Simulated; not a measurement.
# What BLYP and CCSD(T) cost for GaSiN2H5SO

GaSiN2H5SO has 11 atoms, and is taken here as neutral and with spin multiplicity 1. A run at the CCSD(T)/def2-TZVPP level (295 basis functions) needed 16 s, on one NVIDIA H100 GPU and 2 threads of an AMD EPYC 7R13 (Zen 3). Every run below took under a minute.

Neighbour distances include: Ga–S 2.22 Å, Ga–Si 2.68 Å, Ga–N 1.84 Å, Si–S 2.16 Å. Single points, run with an electronic-structure code. Each one ran with one NVIDIA H100 GPU and 2 threads of an AMD EPYC 7R13 (Zen 3).

| Method | Basis | Energy (hartree) | Correlation energy (hartree) | HOMO–LUMO gap (eV) | Dipole (D) | Wall time | Notes |
| --- | --- | --- | --- | --- | --- | --- | --- |
| BLYP-D4 | def2-TZVPP (295 functions) | −2800.62597 | – | 3.98 | – | 13 s |  |
| revPBE-D4 | def2-TZVPP (295 functions) | −2800.27963 | – | 4.13 | – | 11 s |  |
| B97M-V | def2-TZVPP (295 functions) | −2800.00865 | – | 4.49 | – | 13 s |  |
| r²SCAN-D4 | def2-TZVPP (295 functions) | −2800.43914 | – | 4.61 | 2.32 | 12 s | also forces |
| BHLYP-D4 | def2-TZVPP (295 functions) | −2800.47957 | – | 7.87 | – | 11 s |  |
| HSE06-D4 | def2-TZVPP (295 functions) | −2799.85914 | – | 5.30 | – | 16 s |  |
| PBE0-D4 | def2-TZVPP (295 functions) | −2799.88274 | – | 6.06 | – | 14 s |  |
| B2PLYP | def2-TZVPP (295 functions) | −2799.84875 | – | – | – | 12 s | 22 frozen orbitals |
| MP2 | def2-QZVPP (550 functions) | −2798.26813 | −1.49442 | – | – | 17 s | 22 frozen orbitals |
| RPA@PBE | def2-TZVPP (295 functions) | −2798.44530 | −1.83382 | – | – | 13 s | 22 frozen orbitals |
| CCSD(T) | def2-TZVPP (295 functions) | −2797.95126 | −1.24733 | – | – | 16 s | 22 frozen orbitals |

No ratio to BLYP-D4/def2-TZVPP is drawn for the higher levels, because of different settings or a GPU on a shared host.

The CCSD(T)/def2-TZVPP run was launched with `dft run in.yaml --threads 2 --pin off --events-out ev --progress --plain --max-ram 32768MiB --backend cuda --devices 0, --max-vram 18GiB`.

Each time is the wall time of a single run on a shared host, where other jobs can slow it. Other jobs may have used the GPU too. The program was a development build of December 2026, and later builds may differ in speed. Unless noted, its times include a search for a lower state from other starts. Results belong to these settings; their convergence is not shown here.
